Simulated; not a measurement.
# TaAs3 at 2 levels of theory: results, times and hardware

The system is a crystal of composition TaAs3. A run at the r²SCAN level (8 atoms, 12×12×4 k mesh) took 27 s, on 1 thread of an Intel Xeon 6975P-C (Granite Rapids).

Cell: 8 atoms, space group P6_3/mmc, edges of 4.540, 4.540 and 8.503 Å, angles of 90°, 90° and 120°, 18.98 Å³ per atom. Single points with forces and stress, computed with an electronic-structure code. Settings: no spin polarisation. Each one ran with 1 thread of an Intel Xeon 6975P-C (Granite Rapids).

| Method | Basis | k mesh | Gap (eV) | Pressure (GPa) | Largest force (eV/Å) | Wall time |
| --- | --- | --- | --- | --- | --- | --- |
| PBE | PAW, 420 eV | 6×6×4 | none | 0.2 | 0.164 | 5.7 s |
| r²SCAN | PAW, 500 eV | 12×12×4 | none | −2.0 | 0.011 | 27 s |

No ratio is drawn from the two times, since the runs differ in settings.

The r²SCAN run was launched with `dft run input.yaml --threads 1 --pin off --max-ram 2560MiB --backend cpu --events-out ev --progress --plain --runs-dir out`.

Times are wall-clock times, each measured once on a shared host, where other jobs can slow it. The program was a development build of December 2026, and later builds may differ in speed. Results belong to these settings; their convergence is not shown here.
